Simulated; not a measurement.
# The cost of calculations on Si2O

Si2O has 3 atoms, and is taken here as neutral and with spin multiplicity 3, which need not be its ground state. A run at the CCSDT(Q)/cc-pVDZ level (50 basis functions) took 41 s, on 1 thread of an Arm Neoverse V2. Every run below took under a minute.

Neighbour distances: Si–O 1.64 Å. Single points, computed with an electronic-structure code.

| Method | Basis | Energy (hartree) | Correlation energy (hartree) | Wall time | Hardware | Notes |
| --- | --- | --- | --- | --- | --- | --- |
| LDA | cc-pVDZ (50 functions) | −651.31373 | – | 2.9 s | 1 thread, Arm Neoverse V2 | unrestricted |
| PBE | cc-pVDZ (50 functions) | −653.78848 | – | 7.5 s | 1 thread, Arm Neoverse V2 | unrestricted |
| r²SCAN | cc-pVDZ (50 functions) | −654.06228 | – | 16 s | 1 thread, Arm Neoverse V2 | unrestricted; also forces |
| HF | cc-pVDZ (50 functions) | −652.68964 | – | 1.4 s | 1 thread, Arm Neoverse V2 | unrestricted |
| B3LYP | cc-pVDZ (50 functions) | −654.18830 | – | 2.4 s | 1 thread, Arm Neoverse V2 | unrestricted |
| CAM-B3LYP | cc-pVDZ (50 functions) | −654.12787 | – | 4.6 s | 1 thread, Arm Neoverse V2 | unrestricted |
| ωB97M-V | cc-pVDZ (50 functions) | −654.09251 | – | 18 s | 1 thread, Arm Neoverse V2 | unrestricted; also forces |
| B2PLYP | cc-pVDZ (50 functions) | −653.83510 | – | 6.5 s | 1 thread, Arm Neoverse V2 | 11 frozen orbitals; unrestricted |
| RPA@PBE | cc-pVDZ (50 functions) | −653.18401 | −0.55092 | 8.0 s | 1 thread, Arm Neoverse V2 | 11 frozen orbitals; unrestricted |
| RPA@PBE | cc-pVTZ (98 functions) | −653.38168 | −0.69700 | 3.3 s | 1 × NVIDIA H100 + 2 threads, AMD EPYC 7R13 (Zen 3) | 11 frozen orbitals; unrestricted |
| CCSD | 6-31++G** (65 functions) | −652.99314 | −0.33197 | 9.0 s | 1 thread, Arm Neoverse V2 | 11 frozen orbitals; restricted open-shell; also forces |
| CCSDT(Q) | cc-pVDZ (50 functions) | −653.04137 | −0.35173 | 41 s | 1 thread, Arm Neoverse V2 | 11 frozen orbitals; unrestricted |

No ratio to PBE/cc-pVDZ is drawn for the higher levels, because of different hardware or settings or searches for a lower state. The T1 diagnostic reaches 0.085, so coupled cluster is less dependable here than usual.

Another geometry was used too. Neighbour distances: Si–O 1.63 to 1.65 Å. The geometry need not be a minimum. Single points, run with an electronic-structure code. Settings: cc-pVDZ (50 functions). Each run used 1 thread of an Arm Neoverse V2.

| Method | Energy (hartree) | Correlation energy (hartree) | Wall time | Notes |
| --- | --- | --- | --- | --- |
| PBE | −653.78813 | – | 8.5 s | unrestricted |
| MP2 | −653.00608 | −0.32502 | 1.2 s | no frozen orbitals; restricted open-shell; no search from other starts; also forces |

No cost ratio is given, since the runs differ in settings.

The CCSDT(Q)/cc-pVDZ run was launched with `dft run in.yaml --threads 1 --pin off --events-out ev --progress --plain --max-ram 2393MiB`.

Times are wall-clock times, each measured once on a host shared with other jobs, which makes it rough. Other jobs may have used the GPU too. The program was a development build of December 2026, and later builds may differ in speed. Unless noted, its times include a search for a lower state from other starts. The results hold for the settings shown, and need not be converged.
